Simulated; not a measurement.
# The cost of calculations on HfH2O

HfH2O has 4 atoms, and is taken here with a charge of +1 and with spin multiplicity 4, which need not be its ground state. A run at the CCSDT(Q)/def2-TZVPP level (115 basis functions) needed 2.7 min, on one NVIDIA H100 GPU and 2 threads of an AMD EPYC 7R13 (Zen 3). Every run below took under five minutes.

Neighbour distances: Hf–O 2.43 Å, O–H 0.96 Å. Single points, computed with an electronic-structure code. Settings: core potential.

| Method | Basis | Energy (hartree) | Correlation energy (hartree) | Wall time | Hardware | Notes |
| --- | --- | --- | --- | --- | --- | --- |
| PBE | def2-TZVPP (115 functions) | −124.05193 | – | 18 s | 1 × NVIDIA H100 + 2 threads, AMD EPYC 7R13 (Zen 3) | unrestricted |
| r²SCAN | def2-TZVPP (115 functions) | −124.10807 | – | 18 s | 1 × NVIDIA H100 + 2 threads, AMD EPYC 7R13 (Zen 3) | unrestricted; also forces |
| HF | def2-TZVPP (115 functions) | −123.26847 | – | 25 s | 1 thread, AMD EPYC 7R13 (Zen 3) | unrestricted |
| B3LYP | def2-TZVPP (115 functions) | −124.13660 | – | 12 s | 1 × NVIDIA H100 + 2 threads, AMD EPYC 7R13 (Zen 3) | unrestricted |
| PBE0 | def2-TZVPP (115 functions) | −124.02677 | – | 14 s | 1 × NVIDIA H100 + 2 threads, AMD EPYC 7R13 (Zen 3) | unrestricted; also forces |
| ωB97M-V | def2-TZVPP (115 functions) | −124.00871 | – | 22 s | 1 × NVIDIA H100 + 2 threads, AMD EPYC 7R13 (Zen 3) | unrestricted; also forces |
| B2PLYP | def2-TZVPP (115 functions) | −123.90089 | – | 24 s | 1 × NVIDIA H100 + 2 threads, AMD EPYC 7R13 (Zen 3) | 5 frozen orbitals; unrestricted |
| MP2 | def2-SVP (56 functions) | −123.37839 | −0.21718 | 23 s | 1 thread, Arm Neoverse V1 | 5 frozen orbitals; restricted open-shell; also forces |
| RPA@PBE | def2-TZVPP (115 functions) | −123.73424 | −0.48763 | 18 s | 1 × NVIDIA H100 + 2 threads, AMD EPYC 7R13 (Zen 3) | 5 frozen orbitals; unrestricted |
| CCSD | def2-SVP (56 functions) | −123.39359 | −0.22893 | 1.9 s | 1 thread, Arm Neoverse V1 | 5 frozen orbitals; unrestricted; no search from other starts |
| CCSDT(Q) | def2-TZVPP (115 functions) | −123.56647 | −0.29799 | 2.7 min | 1 × NVIDIA H100 + 2 threads, AMD EPYC 7R13 (Zen 3) | 5 frozen orbitals; unrestricted |

No ratio to PBE/def2-TZVPP is drawn for the higher levels, because of different hardware or settings or searches for a lower state.

The CCSDT(Q)/def2-TZVPP run was launched with `dft run in.yaml --threads 2 --pin off --events-out ev --progress --plain --max-ram 24576MiB --backend cuda --devices 0, --max-vram 18GiB`.

Times are wall-clock times, each measured once on a shared host, where other jobs can slow it. Other jobs may have used the GPU too. The program was a development build of December 2026, and later builds may differ in speed. Unless noted, its times include a search for a lower state from other starts. Results belong to these settings; their convergence is not shown here.
